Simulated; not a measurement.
# Timings for Cs3H3: PBE, CCSD(T) and more

Cs3H3 has 6 atoms, and is taken here with a charge of +1 and with spin multiplicity 2. A run at the CCSD(T)/def2-TZVPP level (150 basis functions) needed 2.6 min, on 4 threads of an Arm Neoverse N1, building on an earlier run. Every run below took under five minutes.

Neighbour distances: Cs–Cs 5.33 to 5.80 Å, Cs–H 2.62 to 3.28 Å, H–H 0.75 Å. Single points, run with an electronic-structure code. Settings: unrestricted; no search from other starts; core potential. Each one ran with 4 threads of an Arm Neoverse N1.

| Method | Basis | Energy (hartree) | Correlation energy (hartree) | Wall time | Notes |
| --- | --- | --- | --- | --- | --- |
| PBE-D4 | def2-TZVP (105 functions) | −62.10594 | – | 4.3 s | started from an earlier run |
| r²SCAN | def2-SVP (87 functions) | −62.10771 | – | 5.5 s | also forces |
| HF | def2-TZVP (105 functions) | −61.17117 | – | 1.0 s | started from an earlier run |
| HSE06-D4 | def2-TZVP (105 functions) | −62.08434 | – | 5.0 s | started from an earlier run |
| r²SCANh-D4 | def2-TZVP (105 functions) | −62.09966 | – | 9.5 s | started from an earlier run |
| ωB97X-V | def2-TZVP (105 functions) | −62.05677 | – | 20 s | started from an earlier run |
| B2PLYP | def2-TZVP (105 functions) | −61.83908 | – | 6.0 s | no frozen orbitals; started from an earlier run |
| MP2 | def2-TZVP (105 functions) | −61.51810 | −0.34692 | 1.0 s | no frozen orbitals; started from an earlier run |
| RPA@PBE | def2-TZVP (105 functions) | −61.73731 | −0.58075 | 5.5 s | no frozen orbitals; started from an earlier run |
| CCSD(T) | def2-TZVPP (150 functions) | −61.70779 | −0.53527 | 2.6 min | no frozen orbitals; started from an earlier run |

No ratio to PBE-D4/def2-TZVP is drawn for the higher levels, because of different settings or a start from an earlier run.

The CCSD(T)/def2-TZVPP run was launched with `dft run in.yaml --threads 4 --pin off --events-out ev --progress --plain --max-ram 3916MiB`.

Each time is the wall time of a single run on a host shared with other jobs, which makes it rough. The times of the program are those of a development build of December 2026. The results hold for the settings shown, and need not be converged.
